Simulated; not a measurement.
How long does HSE06 take for CoB31P32?

The system is a supercell of composition CoB31P32 with a charge of +1 per cell. A run at the HSE06 level (64 atoms, 1×1×1 shifted k mesh) finished in 6.6 min, on 7 threads of an Arm Neoverse V2. Every run below took under ten minutes.

Starting cell: 64 atoms, edges of 9.040 Å, angles of 90°, 11.54 Å³ per atom. Relaxation of the atoms, computed with an electronic-structure code. Further output: populations. Settings: plane waves to 420 eV with PAW; a 1×1×1 shifted k mesh; spin-polarised; symmetry off. PBEsol took 49 s on 7 threads of an Arm Neoverse V2. Result: gap 0.46 eV, net moment 1.00 μB.

Cell: 64 atoms, edges of 9.040 Å, angles of 90°, 11.54 Å³ per atom. Its atoms' positions may differ from those above. Single point with forces, populations and analysis of states, run with an electronic-structure code. Settings: plane waves to 420 eV with PAW; a 1×1×1 shifted k mesh; spin-polarised; symmetry off. HSE06 took 6.6 min on 7 threads of an Arm Neoverse V2. Result: largest force 0.490 eV/Å.

At one k point in this cell, the results of HSE06 may be off.

The HSE06 run was launched with:
    dft run in.yaml --threads 7 --pin off --max-ram 13300MiB --runs-dir r --events-out ev --progress --plain

Times are wall-clock times, each measured once on a shared host, where other jobs can slow it. The program was a development build of December 2026, and later builds may differ in speed. With spin, its times can include a search for a lower state. Gaps lie between the cell's highest filled and lowest empty level on the k mesh. The results hold for the settings shown, and need not be converged.
